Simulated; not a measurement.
# Timings for C2H4OS: PBE, CCSD(T) and more

C2H4OS has 8 atoms, and is taken here as neutral and with spin multiplicity 1. A run at the CCSD(T)/def2-TZVPP level (191 basis functions) needed 63 s, on 2 threads of an Arm Neoverse V2. Every run below took under five minutes.

Neighbour distances include: C–S 1.65 Å, C–O 1.41 Å, C–C 1.47 Å, S–H 1.35 Å. Single points, run with an electronic-structure code. Settings: def2-TZVPP (191 functions). Each one ran with 2 threads of an Arm Neoverse V2.

| Method | Energy (hartree) | Correlation energy (hartree) | HOMO–LUMO gap (eV) | Wall time | Notes |
| --- | --- | --- | --- | --- | --- |
| PBE-D4 | −551.65803 | – | – | 1.9 s |  |
| r²SCAN-D4 | −551.89305 | – | – | 4.4 s |  |
| B3LYP-D4 | −552.03418 | – | – | 3.0 s |  |
| PBE0-D4 | −551.69330 | – | 4.39 | 2.7 s |  |
| ωB97M-V | −551.92367 | – | – | 9.0 s |  |
| CCSD(T) | −551.22921 | −0.79949 | – | 63 s | 8 frozen orbitals |

On like hardware and at like settings, r²SCAN-D4 took about 2.3 times as long as PBE-D4, ωB97M-V about 4.7 times and CCSD(T) about 33 times.

The CCSD(T) run was launched with `dft run in.yaml --threads 2 --pin off --events-out ev --progress --plain --max-ram 4352MiB`.

Each time is the wall time of a single run on a host shared with other jobs, which makes it rough. The times of the program are those of a development build of December 2026. Unless noted, its times include a search for a lower state from other starts. The results hold for the settings shown, and need not be converged.
